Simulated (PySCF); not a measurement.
# C6H7S2: results and run times by method

C6H7S2 (SMILES C=CC[c+]1sccs1) has 15 atoms, and is taken here with a charge of +1 and with spin multiplicity 1. A TDDFT calculation at the PBE0/def2-SVPD level (230 basis functions) finished in 54 s in PySCF, on 1 thread of an Arm Neoverse V1. Every run below took under a minute.

Neighbour distances: C–S 1.70 to 1.72 Å, C–C 1.32 to 1.52 Å, C–H 1.08 to 1.09 Å. TDDFT calculations with polarisability, run with PySCF 2.14.0 (with in-house routines). Settings: density fitting. Hardware for each run: 1 thread of an Arm Neoverse V1.

| Method | Basis | Lowest singlet excitation (eV) | HOMO–LUMO gap (eV) | Wall time | Notes |
| --- | --- | --- | --- | --- | --- |
| KT3 | pcseg-1 (155 functions) | 2.70 | 2.53 | 32 s | 3 singlets and 5 triplets |
| PBE0 | def2-SVPD (230 functions) | 3.37 | 4.39 | 54 s | 6 singlets and 2 triplets; also fields on a grid |

No ratio is drawn from the two times, since the runs differ in settings.

Times are wall-clock times, each measured once on a host shared with other jobs, which makes it rough. Results belong to these settings; their convergence is not shown here.
